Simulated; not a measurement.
# Timings for KH2S: PBE, CCSD(T) and more

KH2S has 4 atoms, and is taken here with a charge of +1 and with spin multiplicity 1. A run at the CCSD(T)/def2-TZVPPD level (121 basis functions) took 4.2 s, on 2 threads of an Intel Xeon Platinum 8259CL (Cascade Lake). Every run below took under a minute.

Neighbour distances: K–S 3.27 Å, S–H 1.34 Å. Single points, computed with an electronic-structure code. Each run used 2 threads of an Intel Xeon Platinum 8259CL (Cascade Lake).

| Method | Basis | Energy (hartree) | Correlation energy (hartree) | HOMO–LUMO gap (eV) | Wall time | Notes |
| --- | --- | --- | --- | --- | --- | --- |
| BLYP-D4 | def2-TZVPPD (121 functions) | −999.16446 | – | – | 1.4 s |  |
| PBE-D4 | def2-TZVPPD (121 functions) | −998.77539 | – | – | 1.2 s |  |
| B97M-V | def2-TZVPPD (121 functions) | −998.91631 | – | – | 5.5 s |  |
| r²SCAN-D4 | def2-TZVPPD (121 functions) | −999.10618 | – | – | 2.2 s |  |
| HF | STO-3G (24 functions) | −987.35932 | – | – | 0.15 s |  |
| B3LYP-D4 | def2-TZVPPD (121 functions) | −999.20658 | – | – | 1.6 s |  |
| HSE06-D4 | def2-TZVPPD (121 functions) | −998.84370 | – | – | 1.8 s |  |
| PBE0-D4 | def2-TZVPPD (121 functions) | −998.85969 | – | 7.02 | 1.4 s |  |
| B2PLYP | def2-TZVPPD (121 functions) | −998.89328 | – | – | 2.4 s | 10 frozen orbitals |
| MP2 | def2-QZVPPD (215 functions) | −998.15947 | −0.40826 | – | 3.7 s | 10 frozen orbitals |
| CCSD(T) | def2-TZVPPD (121 functions) | −998.11921 | −0.39043 | – | 4.2 s | 10 frozen orbitals |

With matching settings and hardware, PBE0-D4/def2-TZVPPD took about 1.1 times as long as PBE-D4/def2-TZVPPD, B2PLYP/def2-TZVPPD about 1.9 times and CCSD(T)/def2-TZVPPD about 3.3 times. No ratio to PBE-D4/def2-TZVPPD is drawn for MP2/def2-QZVPPD, since the runs differ in settings.

Neighbour distances at the start: K–S 3.28 Å, S–H 1.36 Å. Geometry optimisations, computed with an electronic-structure code.

| Method | Basis | Energy (hartree) | Correlation energy (hartree) | Wall time | Hardware |
| --- | --- | --- | --- | --- | --- |
| ωB97X-V | def2-SVPD (70 functions) | −998.81874 | – | 51 s | 1 thread, Arm Neoverse V1 |
| MP2 | def2-TZVPD | −998.06433 | −0.33633 | 23 s | 1 thread, Arm Neoverse N1 |

No ratio is drawn from the two times, since the runs differ in hardware and settings.

The CCSD(T)/def2-TZVPPD run was launched with `dft run in.yaml --threads 2 --pin off --events-out ev --progress --plain --max-ram 5222MiB`.

Each time is the wall time of a single run on a shared host, where other jobs can slow it. The program was a development build of December 2026, and later builds may differ in speed. Unless noted, its times include a search for a lower state from other starts. The results hold for the settings shown, and need not be converged.
